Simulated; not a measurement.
# How long does HSE06 take for Y2Zn8Ga14O32?

The system is a supercell of composition Y2Zn8Ga14O32. A run at the HSE06 level (56 atoms, 1×1×1 shifted k mesh) needed 6.4 min, on 7 threads of an Arm Neoverse V2.

Cell: 56 atoms, edges of 8.340 Å, angles of 90°, 10.36 Å³ per atom. Single point with forces, populations and analysis of states, run with an electronic-structure code. Settings: plane waves to 420 eV with PAW; a 1×1×1 shifted k mesh; no spin polarisation; symmetry off. HSE06 took 6.4 min on 7 threads of an Arm Neoverse V2. Result: gap 5.77 eV, largest force 0.297 eV/Å.

Starting cell: 56 atoms, edges of 8.340 Å, angles of 90°, 10.36 Å³ per atom. Its atoms' positions may differ from those above. Relaxation of the atoms, computed with an electronic-structure code. Further output: populations. Settings: plane waves to 420 eV with PAW; a 1×1×1 shifted k mesh; no spin polarisation; symmetry off. PBEsol took 35 s on 7 threads of an Arm Neoverse V2. Result: gap 3.90 eV.

The HSE06 run was launched with `dft run in.yaml --threads 7 --pin off --max-ram 13300MiB --runs-dir r --events-out ev --progress --plain`.

Each time is the wall time of a single run on a shared host, where other jobs can slow it. The program was a development build of December 2026, and later builds may differ in speed. Gaps lie between the cell's highest filled and lowest empty level on the k mesh. The 1×1×1 mesh is coarse, and a denser one would cost more. Results belong to these settings; their convergence is not shown here.
